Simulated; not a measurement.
# Mg31VO32 at 2 levels of theory: results, times and hardware

The system is a supercell of composition Mg31VO32 with a charge of +1 per cell. A run at the HSE06 level (64 atoms, 1×1×1 shifted k mesh) needed 18 s, on one NVIDIA GB200 GPU and 8 threads of an Arm Neoverse V2. Every run below took under a minute.

Cell: 64 atoms, edges of 8.429 Å, angles of 90°, 9.36 Å³ per atom. Single point with forces, populations and analysis of states, computed with an electronic-structure code. Settings: plane waves to 420 eV with PAW; a 1×1×1 shifted k mesh; no spin polarisation; symmetry off. HSE06 took 18 s on one NVIDIA GB200 GPU and 8 threads of an Arm Neoverse V2. Result: gap 2.69 eV, largest force 0.092 eV/Å.

Starting cell: 64 atoms, edges of 8.429 Å, angles of 90°, 9.36 Å³ per atom. Its atoms' positions may differ from those above. Relaxation of the atoms, computed with an electronic-structure code. Further output: populations. Settings: plane waves to 420 eV with PAW; a 1×1×1 shifted k mesh; spin-polarised; symmetry off. PBEsol took 8.5 s on one NVIDIA GB200 GPU and 8 threads of an Arm Neoverse V2. Result: gap 0.16 eV, net moment 2.00 μB.

The HSE06 run was launched with `dft run in.yaml --threads 8 --pin off --max-ram 118750MiB --runs-dir r --events-out ev --progress --plain --backend cuda --devices 0, --max-vram 170GiB`.

Times are wall-clock times, each measured once on a host shared with other jobs, which makes it rough. Other jobs may have used the GPU too. The times of the program are those of a development build of December 2026. With spin, its times can include a search for a lower state. Gaps lie between the cell's highest filled and lowest empty level on the k mesh. The 1×1×1 mesh is coarse, and a denser one would cost more. The results hold for the settings shown, and need not be converged.
